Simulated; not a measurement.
# B4F2: results and run times by method

B4F2 has 6 atoms, and is taken here as neutral and with spin multiplicity 1. A run at the CCSD(T)/def2-TZVPP level (186 basis functions) needed 64 s, on 4 threads of an Arm Neoverse V2, building on an earlier run. Every run below took under five minutes.

Neighbour distances: B–F 1.29 Å, B–B 1.50 to 1.55 Å. Single points, computed with an electronic-structure code. Settings: no search from other starts; started from an earlier run. Each one ran with 4 threads of an Arm Neoverse V2.

| Method | Basis | Energy (hartree) | Correlation energy (hartree) | HOMO–LUMO gap (eV) | Dipole (D) | Wall time | Notes |
| --- | --- | --- | --- | --- | --- | --- | --- |
| PBE-D4 | def2-TZVP (186 functions) | −298.80803 | – | 1.62 | 0.01 | 1.3 s | also forces |
| r²SCAN-D4 | def2-TZVP (186 functions) | −298.99626 | – | 1.80 | – | 2.3 s |  |
| HF | def2-TZVP (186 functions) | −297.63173 | – | 7.59 | – | 27 s |  |
| PBE0-D4 | def2-TZVP (186 functions) | −298.80207 | – | 2.95 | – | 2.0 s |  |
| PBE-QIDH | def2-TZVP (186 functions) | −298.75028 | – | – | – | 3.5 s | 6 frozen orbitals |
| CCSD(T) | def2-TZVPP (186 functions) | −298.56350 | −0.93178 | – | – | 64 s | 6 frozen orbitals |

No ratio to PBE-D4/def2-TZVP is drawn for the higher levels, since the runs differ in settings. The T1 diagnostic reaches 0.069, so coupled cluster is less dependable here than usual.

The CCSD(T)/def2-TZVPP run was launched with `dft run in.yaml --threads 4 --pin off --events-out ev --progress --plain --max-ram 3916MiB`.

Times are wall-clock times, each measured once on a shared host, where other jobs can slow it. The times of the program are those of a development build of December 2026. Results belong to these settings; their convergence is not shown here.
